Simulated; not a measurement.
# Timings for Al4P4H14: PBE and PBE0

Al4P4H14 has 22 atoms, and is taken here with a charge of +1 and with spin multiplicity 2. A run at the PBE0-D4/def2-TZVP level (380 basis functions) needed 35 s, on one NVIDIA H100 GPU and 2 threads of an AMD EPYC 7R13 (Zen 3). Every run below took under a minute.

Neighbour distances: Al–P 2.40 to 2.50 Å, P–H 1.42 to 1.43 Å, Al–H 1.59 Å. Single points, run with an electronic-structure code. Settings: def2-TZVP (380 functions); unrestricted; no search from other starts. Each one ran with one NVIDIA H100 GPU and 2 threads of an AMD EPYC 7R13 (Zen 3).

| Method | Energy (hartree) | Wall time | Notes |
| --- | --- | --- | --- |
| PBE-D4 | −2342.25555 | 16 s | started from an earlier run |
| PBE0-D4 | −2342.46959 | 35 s |  |

No ratio is drawn from the two times, since the runs differ in settings.

The PBE0-D4 run was launched with `dft run in.yaml --threads 2 --pin off --events-out ev --progress --plain --max-ram 32768MiB --backend cuda --devices 0, --max-vram 18GiB`.

Each time is the wall time of a single run on a shared host, where other jobs can slow it. Other jobs may have used the GPU too. The program was a development build of December 2026, and later builds may differ in speed. The results hold for the settings shown, and need not be converged.
